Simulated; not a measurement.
# Mo18CS36 at 3 levels of theory: results, times and hardware

The system is a supercell of composition Mo18CS36 with a charge of +1 per cell. A run at the HSE06 level (55 atoms, 1×1×1 shifted k mesh) needed 69 s, on one NVIDIA H100 GPU and 2 threads of an AMD EPYC 7R13 (Zen 3), building on an earlier run. Every run below took under five minutes.

Cell: 55 atoms, edges of 9.367, 9.367 and 12.083 Å, angles of 90°, 90° and 120°, 16.69 Å³ per atom. Single points with forces, computed with an electronic-structure code. Settings: a 1×1×1 shifted k mesh; spin-polarised; total moment held. Each run used one NVIDIA H100 GPU and 2 threads of an AMD EPYC 7R13 (Zen 3).

| Method | Basis | Gap (eV) | Largest force (eV/Å) | Net moment (μB) | Wall time | Notes |
| --- | --- | --- | --- | --- | --- | --- |
| PBE | PAW (an earlier set), 550 eV | 0.27 | 0.027 | 1.00 | 3.5 s |  |
| r²SCAN | PAW (an earlier set), 500 eV | 0.50 | 0.251 | 1.00 | 13 s |  |
| HSE06 | PAW (an earlier set), 420 eV | – | 0.584 | – | 69 s | started from an earlier run; also populations, field gradients and analysis of states |

No ratio to PBE is drawn for r²SCAN or HSE06, since the runs differ in settings. At one k point in this cell, the results of HSE06 may be off.

Times are wall-clock times, each measured once on a shared host, where other jobs can slow it. Other jobs may have used the GPU too. The times of the program are those of a development build of December 2026. With spin, its times can include a search for a lower state. Gaps lie between the cell's highest filled and lowest empty level on the k mesh. The 1×1×1 mesh is coarse, and a denser one would cost more. The results hold for the settings shown, and need not be converged.
